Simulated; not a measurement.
# C3H11PSi2 at 2 levels of theory: results, times and hardware

C3H11PSi2 (SMILES C=CC[SiH2]P[SiH3]) has 17 atoms, and is taken here as neutral and with spin multiplicity 1. A run at the r²SCAN-D4/def2-SVP level (151 basis functions) finished in 2.2 s, on 4 threads of an Arm Neoverse V1.

Neighbour distances include: Si–P 2.23 Å, Si–C 1.92 Å, C–C 1.32 to 1.49 Å, P–H 1.38 Å. Single points, computed with an electronic-structure code. Hardware for each run: 4 threads of an Arm Neoverse V1.
- r²SCAN-D4 (def2-SVP, 151 functions; no search from other starts): 2.2 s; energy −1040.72960 hartree
- HF (STO-3G, 53 functions): 0.24 s; energy −1026.73802 hartree

No cost ratio is given, since the runs differ in settings.

The r²SCAN-D4/def2-SVP run was launched with `dft run input.yaml --threads 4 --pin off --max-ram 7830MiB --events-out events.jsonl --progress --plain --runs-dir runs`.

Each time is the wall time of a single run on a shared host, where other jobs can slow it. The program was a development build of December 2026, and later builds may differ in speed. Unless noted, its times include a search for a lower state from other starts. Results belong to these settings; their convergence is not shown here.
